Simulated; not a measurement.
# What PBE and CCSD(T) cost for C2H5BOSe

C2H5BOSe has 10 atoms, and is taken here as neutral and with spin multiplicity 1. A run at the CCSD(T)/def2-TZVPP level (242 basis functions) finished in 2.6 min, on 4 threads of an Arm Neoverse V2. Every run below took under five minutes.

Neighbour distances include: B–Se 2.07 Å, C–O 1.13 Å, B–C 1.54 to 1.60 Å, Se–H 1.47 Å. Single points, computed with an electronic-structure code. Each one ran with 4 threads of an Arm Neoverse V2.

| Method | Basis | Energy (hartree) | Correlation energy (hartree) | HOMO–LUMO gap (eV) | Dipole (D) | Wall time | Notes |
| --- | --- | --- | --- | --- | --- | --- | --- |
| PBE-D4 | def2-TZVPP (242 functions) | −2580.36260 | – | 3.02 | 1.53 | 2.0 s | also forces |
| r²SCAN-D4 | def2-TZVPP (242 functions) | −2580.82999 | – | 3.44 | 1.67 | 3.8 s | also forces |
| B3LYP-D4 | def2-TZVPP (242 functions) | −2580.99555 | – | 4.61 | 1.70 | 3.7 s | also forces |
| PBE0-D4 | def2-TZVPP (242 functions) | −2580.44759 | – | 5.11 | – | 2.4 s |  |
| ωB97X-V | def2-TZVPP (242 functions) | −2580.65969 | – | 9.54 | – | 6.5 s |  |
| B2PLYP | def2-TZVPP (242 functions) | −2580.41322 | – | – | – | 4.7 s | 13 frozen orbitals |
| MP2 | def2-QZVPP (467 functions) | −2579.46831 | −1.29086 | – | – | 19 s | 13 frozen orbitals |
| CCSD(T) | def2-TZVPP (242 functions) | −2579.13374 | −1.01151 | – | – | 2.6 min | 13 frozen orbitals |

At the same numerical settings on the same kind of machine, r²SCAN-D4/def2-TZVPP took about 1.9 times as long as PBE-D4/def2-TZVPP, and B3LYP-D4/def2-TZVPP about 1.8 times. No ratio to PBE-D4/def2-TZVPP is drawn for the other higher levels, since the runs differ in settings.

The CCSD(T)/def2-TZVPP run was launched with `dft run in.yaml --threads 4 --pin off --events-out ev --progress --plain --max-ram 10444MiB`.

Times are wall-clock times, each measured once on a host shared with other jobs, which makes it rough. The program was a development build of December 2026, and later builds may differ in speed. Unless noted, its times include a search for a lower state from other starts. Results belong to these settings; their convergence is not shown here.
